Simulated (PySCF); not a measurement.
# The cost of calculations on CH6F2GeOSi

CH6F2GeOSi (SMILES CO[SiH](F)[GeH2][F]) has 12 atoms, and is taken here as neutral and with spin multiplicity 1. A run at the CAM-B3LYP/def2-TZVP level (245 basis functions) took 14 s in PySCF, on 1 thread of an AMD EPYC 9B14.

Neighbour distances include: Ge–Si 2.35 Å, Ge–F 1.78 Å, Si–F 1.60 Å, Si–O 1.60 Å. NMR calculation, computed with PySCF 2.14.0 (with in-house routines). Settings: pcSseg-1 (163 functions); density fitting; continuum solvent, acetone. B97-2 took 14 s on 1 thread of an AMD EPYC 9B14. Result: mean C shielding 134.2 ppm, mean H shielding 26.83 ppm, HOMO–LUMO gap 6.80 eV.

The geometry is the same as above. Single point, computed with PySCF 2.14.0 (with in-house routines). Settings: def2-TZVP (245 functions); density fitting; continuum solvent, acetone. CAM-B3LYP took 14 s on 1 thread of an AMD EPYC 9B14. Result: energy −2683.44849 hartree, HOMO–LUMO gap 9.35 eV, dipole 0.78 D.

Times are wall-clock times, each measured once on a shared host, where other jobs can slow it. The results hold for the settings shown, and need not be converged.
